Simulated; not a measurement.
# Timings for SiN3H6Br: r²SCAN, CCSD(T) and more

SiN3H6Br (SMILES NN[SiH](N)Br) has 11 atoms, and is taken here as neutral and with spin multiplicity 1. A run at the CCSD(T)/def2-SVP level (122 basis functions) finished in 19 s, on 2 threads of an Arm Neoverse V2.

Neighbour distances include: Si–Br 2.25 Å, Si–N 1.71 to 1.72 Å, N–N 1.40 Å, Si–H 1.49 Å. Single points, run with an electronic-structure code. Each run used 2 threads of an Arm Neoverse V2.

| Method | Basis | Energy (hartree) | Correlation energy (hartree) | Wall time | Notes |
| --- | --- | --- | --- | --- | --- |
| MP2 | def2-TZVPP (267 functions) | −3029.38853 | −1.03522 | 7.8 s | 17 frozen orbitals |
| CCSD(T) | def2-SVP (122 functions) | −3028.62400 | −0.89749 | 19 s | 17 frozen orbitals |

No ratio is drawn from the two times, since the runs differ in settings.

Another geometry was used too. Neighbour distances include: Si–Br 2.23 Å, Si–N 1.71 Å, N–N 1.42 Å, Si–H 1.45 Å. Single point, computed with an electronic-structure code. Settings: def2-SVP (122 functions); no search from other starts. r²SCAN-D4 took 2.0 s on 2 threads of an Arm Neoverse V2. Result: energy −3030.92680 hartree, HOMO–LUMO gap 6.33 eV.

The CCSD(T)/def2-SVP run was launched with `dft run input.yaml --threads 2 --pin off --max-ram 5220MiB --events-out events.jsonl --progress --plain --runs-dir runs`.

Each time is the wall time of a single run on a shared host, where other jobs can slow it. The program was a development build of December 2026, and later builds may differ in speed. Unless noted, its times include a search for a lower state from other starts. Results belong to these settings; their convergence is not shown here.
